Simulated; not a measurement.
# ZnGa15N16 at 3 levels of theory: results, times and hardware

The system is a supercell of composition ZnGa15N16. A run at the HSE06 level (32 atoms, 1×1×1 shifted k mesh) needed 96 s, on one NVIDIA H100 GPU and 2 threads of an AMD EPYC 7R13 (Zen 3), building on an earlier run. Every run below took under five minutes.

Cell: 32 atoms, edges of 6.437, 6.437 and 10.487 Å, angles of 90°, 90° and 120°, 11.76 Å³ per atom. Single points with forces, computed with an electronic-structure code. Settings: a 1×1×1 shifted k mesh; spin-polarised; total moment held. Hardware for each run: one NVIDIA H100 GPU and 2 threads of an AMD EPYC 7R13 (Zen 3).
- PBE (plane waves to 550 eV with PAW (an earlier set)): 20 s; gap 0.16 eV, largest force 0.010 eV/Å, net moment 1.00 μB
- r²SCAN (plane waves to 500 eV with PAW (an earlier set)): 18 s; gap 0.32 eV, largest force 0.180 eV/Å, net moment 1.00 μB
- HSE06 (plane waves to 420 eV with PAW (an earlier set); started from an earlier run; also populations, field gradients and analysis of states): 96 s; gap 1.09 eV, largest force 0.501 eV/Å, net moment 1.00 μB

No ratio to PBE is drawn for r²SCAN or HSE06, since the runs differ in settings. At one k point in this cell, the results of HSE06 may be off.

Each time is the wall time of a single run on a shared host, where other jobs can slow it. Other jobs may have used the GPU too. The times of the program are those of a development build of December 2026. With spin, its times can include a search for a lower state. Gaps lie between the cell's highest filled and lowest empty level on the k mesh. The 1×1×1 mesh is coarse, and a denser one would cost more. Results belong to these settings; their convergence is not shown here.
